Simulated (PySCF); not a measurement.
How long does PBE0 take for C4H10S2?

C4H10S2 (SMILES CSC(C)CS) has 16 atoms, and is taken here as neutral and with spin multiplicity 1. A run at the PBE0/def2-SVP level (142 basis functions) finished in 7.3 s in PySCF, on 1 thread of an Arm Neoverse V1. Every run below took under a minute.

Neighbour distances: C–S 1.81 to 1.85 Å, C–C 1.52 Å, S–H 1.33 Å, C–H 1.08 to 1.09 Å. Single point, run with PySCF 2.14.0 (with in-house routines). Settings: def2-SVP (142 functions); density fitting; continuum solvent, methanol. PBE0 took 7.3 s on 1 thread of an Arm Neoverse V1. Result: energy −953.99645 hartree, HOMO–LUMO gap 7.38 eV, dipole 2.88 D.

The geometry is the same as above. NMR calculation, run with PySCF 2.14.0 (with in-house routines). Settings: pcSseg-1 (166 functions); density fitting; continuum solvent, methanol. KT2 took 16 s on 1 thread of an Arm Neoverse V1. Result: mean C shielding 148.9 ppm, mean H shielding 29.31 ppm, HOMO–LUMO gap 4.94 eV.

Each time is the wall time of a single run on a host shared with other jobs, which makes it rough. Results belong to these settings; their convergence is not shown here.
